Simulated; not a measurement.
# ZnInSi2H5: results and run times by method

ZnInSi2H5 has 9 atoms, and is taken here as neutral and with spin multiplicity 1. A run at the r²SCAN-D4/def2-SVP level (118 basis functions) took 1.6 s, on 2 threads of an Intel Xeon 6975P-C (Granite Rapids). Every run below took under ten seconds.

Neighbour distances: Zn–Si 2.51 Å, Si–Si 2.28 Å, Si–H 1.47 to 1.51 Å. No bond of normal length joins In, ZnSi2H3, H and H, which come within 2.27 Å. Single points, run with an electronic-structure code. Each one ran with 2 threads of an Intel Xeon 6975P-C (Granite Rapids).

| Method | Basis | Energy (hartree) | HOMO–LUMO gap (eV) | Wall time | Notes |
| --- | --- | --- | --- | --- | --- |
| r²SCAN-D4 | def2-SVP (118 functions) | −2550.90688 | 0.41 | 1.6 s | no search from other starts; core potential |
| HF | STO-3G (68 functions) | −8013.92396 | – | 3.3 s |  |

No ratio is drawn from the two times, since the runs differ in settings.

The r²SCAN-D4/def2-SVP run was launched with `dft run input.yaml --threads 2 --pin off --max-ram 4350MiB --events-out events.jsonl --progress --plain --runs-dir runs`.

Each time is the wall time of a single run on a host shared with other jobs, which makes it rough. The times of the program are those of a development build of December 2026. Unless noted, its times include a search for a lower state from other starts. Results belong to these settings; their convergence is not shown here.
